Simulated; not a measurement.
# The cost of calculations on C2H5BFP

C2H5BFP (SMILES C=CB(F)P) has 10 atoms, and is taken here as neutral and with spin multiplicity 3, which need not be its ground state. A run at the B2PLYP/cc-pVDZ level (99 basis functions) needed 9.0 s, on 4 threads of an Arm Neoverse V1.

Neighbour distances include: B–P 1.92 Å, B–F 1.33 Å, C–C 1.33 Å, B–C 1.55 Å. Single point, computed with an electronic-structure code. Settings: 6-31G* (84 functions); unrestricted. r²SCAN50 took 3.4 s on 4 threads of an Arm Neoverse V1. Result: energy −544.96782 hartree.

Another geometry was used too. Neighbour distances: B–F 1.67 Å, C–C 1.67 Å, B–C 1.93 Å. No bond of normal length joins its 7 pieces, which come within 1.36 Å. The geometry need not be a minimum. Single point, run with an electronic-structure code. Settings: cc-pVDZ (99 functions); unrestricted. B2PLYP (9 frozen orbitals) took 9.0 s on 4 threads of an Arm Neoverse V1. Result: energy −544.57876 hartree.

The B2PLYP/cc-pVDZ run was launched with `dft run in.yaml --threads 4 --pin off --events-out ev --progress --plain --max-ram 10444MiB`.

Each time is the wall time of a single run on a host shared with other jobs, which makes it rough. The program was a development build of December 2026, and later builds may differ in speed. Unless noted, its times include a search for a lower state from other starts. Results belong to these settings; their convergence is not shown here.
